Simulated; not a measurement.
# The cost of calculations on CF3NSi

CF3NSi (SMILES N#C[Si](F)(F)F) has 6 atoms, and is taken here as neutral and with spin multiplicity 3, which need not be its ground state. A run at the PBE0/def2-TZVPD level (237 basis functions) took 1.9 min, on 2 threads of an Arm Neoverse V2. Every run below took under five minutes.

Neighbour distances: Si–F 1.59 Å, Si–C 1.83 Å, C–N 1.16 Å. Single point, computed with an electronic-structure code. Settings: def2-TZVPD (237 functions); unrestricted. PBE0 took 1.9 min on 2 threads of an Arm Neoverse V2. Result: energy −681.52956 hartree.

Another geometry was used too. Neighbour distances: Si–F 1.58 Å, Si–C 1.85 Å, C–N 1.14 Å. Single point, run with an electronic-structure code. Settings: def2-SVP (88 functions); unrestricted; no search from other starts. r²SCAN-D4 took 16 s on 2 threads of an Arm Neoverse V2. Result: energy −681.22519 hartree.

The PBE0/def2-TZVPD run was launched with `dft run input.yaml --threads 2 --pin off --max-ram 5220MiB --events-out events.jsonl --progress --plain --runs-dir runs`.

Each time is the wall time of a single run on a host shared with other jobs, which makes it rough. The times of the program are those of a development build of December 2026. Unless noted, its times include a search for a lower state from other starts. The results hold for the settings shown, and need not be converged.
